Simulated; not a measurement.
# LiBHOCl: results and run times by method

LiBHOCl has 5 atoms, and is taken here as neutral and with spin multiplicity 3, which need not be its ground state. A run at the PBE0/def2-TZVPD level (149 basis functions) took 36 s, on 1 thread of an Arm Neoverse V1.

Neighbour distances include: B–Cl 2.08 Å, Li–Cl 2.24 Å, B–O 1.26 Å, Li–O 1.78 Å. Single point, computed with an electronic-structure code. Settings: def2-TZVPD (149 functions); unrestricted. PBE0 took 36 s on 1 thread of an Arm Neoverse V1. Result: energy −568.09893 hartree.

Another geometry was used too. Neighbour distances include: B–Cl 1.91 Å, Li–Cl 2.25 Å, B–O 1.26 Å, Li–O 1.71 Å. Single point, run with an electronic-structure code. Settings: def2-SVP (60 functions); unrestricted; no search from other starts. r²SCAN-D4 took 4.2 s on 1 thread of an Arm Neoverse V1. Result: energy −568.02709 hartree.

The PBE0/def2-TZVPD run was launched with `dft run input.yaml --threads 1 --pin off --max-ram 2610MiB --events-out events.jsonl --progress --plain --runs-dir runs`.

Times are wall-clock times, each measured once on a host shared with other jobs, which makes it rough. The times of the program are those of a development build of December 2026. Unless noted, its times include a search for a lower state from other starts. Results belong to these settings; their convergence is not shown here.
